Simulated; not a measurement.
# Timings for CaSi7O16: PBE, HSE06 and more

The system is a supercell of composition CaSi7O16 with a charge of −2 per cell. A run at the HSE06 level (24 atoms, 1×1×1 shifted k mesh) finished in 8.8 s, on 8 threads of an Arm Neoverse V2, building on an earlier run. Every run below took under ten seconds.

Cell: 24 atoms, edges of 8.726, 8.726 and 7.186 Å, angles of 65.7°, 65.7° and 48.6°, 15.27 Å³ per atom. Single points with forces, run with an electronic-structure code. Settings: a 1×1×1 shifted k mesh; no spin polarisation. Each run used 8 threads of an Arm Neoverse V2.

| Method | Basis | Gap (eV) | Largest force (eV/Å) | Wall time | Notes |
| --- | --- | --- | --- | --- | --- |
| PBE | PAW (an earlier set), 550 eV | 5.31 | 0.012 | 2.3 s |  |
| r²SCAN | PAW (an earlier set), 500 eV | 5.86 | 0.564 | 3.4 s |  |
| HSE06 | PAW (an earlier set), 420 eV | 7.00 | 0.712 | 8.8 s | started from an earlier run; also populations and analysis of states |

No ratio to PBE is drawn for r²SCAN or HSE06, since the runs differ in settings.

The HSE06 run was launched with `dft run input.yaml --threads 8 --pin off --max-ram 19783MiB --backend cpu --events-out ev --progress --plain --runs-dir out`.

Times are wall-clock times, each measured once on a shared host, where other jobs can slow it. The program was a development build of December 2026, and later builds may differ in speed. Gaps lie between the cell's highest filled and lowest empty level on the k mesh. The 1×1×1 mesh is coarse, and a denser one would cost more. The results hold for the settings shown, and need not be converged.
